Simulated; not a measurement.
# NaInTe2 at 2 levels of theory: results, times and hardware

The system is a crystal of composition NaInTe2. A run at the HSE06 level (4 atoms, 4×4×2 k mesh) took 60 s, on 4 threads of an Arm Neoverse N1. Every run below took under five minutes.

Cell: 4 atoms, space group P-4m2, edges of 4.525, 4.525 and 7.470 Å, angles of 90°, 38.25 Å³ per atom. Single points with forces and stress, run with an electronic-structure code. Settings: plane waves to 420 eV with PAW; a 4×4×2 k mesh; no spin polarisation. Hardware for each run: 4 threads of an Arm Neoverse N1.

| Method | Gap (eV) | Pressure (GPa) | Largest force (eV/Å) | Wall time |
| --- | --- | --- | --- | --- |
| PBEsol | 0.57 | −0.4 | 0.071 | 3.0 s |
| HSE06 | 1.45 | 0.0 | 0.079 | 60 s |

At the same numerical settings on the same kind of machine, HSE06 took about 20 times as long as PBEsol. The gap is 0.88 eV wider with HSE06 than with PBEsol.

The HSE06 run was launched with `dft run input.yaml --threads 4 --pin off --max-ram 3686MiB --backend cpu --events-out ev --progress --plain --runs-dir out`.

Times are wall-clock times, each measured once on a shared host, where other jobs can slow it. The program was a development build of December 2026, and later builds may differ in speed. Gaps are read on the k mesh, which can miss the band edges. The results hold for the settings shown, and need not be converged.
